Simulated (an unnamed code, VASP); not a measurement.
# Timings for HgSnF6: PBEsol and r²SCAN

The system is a crystal of composition HgSnF6. A relaxation of cell and atoms at the r²SCAN+rVV10 level (8 atoms, 6×6×6 k mesh) needed 63 min in VASP, with 1 MPI rank on an AMD EPYC (Zen 5).

Starting cell: 8 atoms, space group R-3m, edges of 4.630 Å, angles of 83.8°, 12.20 Å³ per atom. Relaxation of cell and atoms, run with VASP 6.6.1. Settings: plane waves to 660 eV with PAW (F, Hg, Sn_d); a 6×6×6 k mesh; no spin polarisation. r²SCAN+rVV10 took 63 min with 1 MPI rank on an AMD EPYC (Zen 5). Result: relaxed volume 11.97 Å³/atom, gap 0.07 eV.

The time of r²SCAN+rVV10 includes a first relaxation with PBE, which took 10 min.

Starting cell: 8 atoms, space group R-3m, edges of 5.002 Å, angles of 98.3°, 15.10 Å³ per atom. Relaxation of cell and atoms, run with the unnamed code. Further output: fields on a grid. Settings: plane waves to 420 eV with PAW; a 4×4×4 k mesh; no spin polarisation; PBEsol. Result: relaxed volume 12.20 Å³/atom, gap 0.16 eV.

Each step of the r²SCAN+rVV10 run was launched with `mpirun -np 1 vasp_std > vasp.out`.

Times are wall-clock times, each measured once on a shared host, where other jobs can slow it. The unnamed code was a development build of December 2026. Gaps are read on the k mesh, which can miss the band edges. The results hold for the settings shown, and need not be converged.
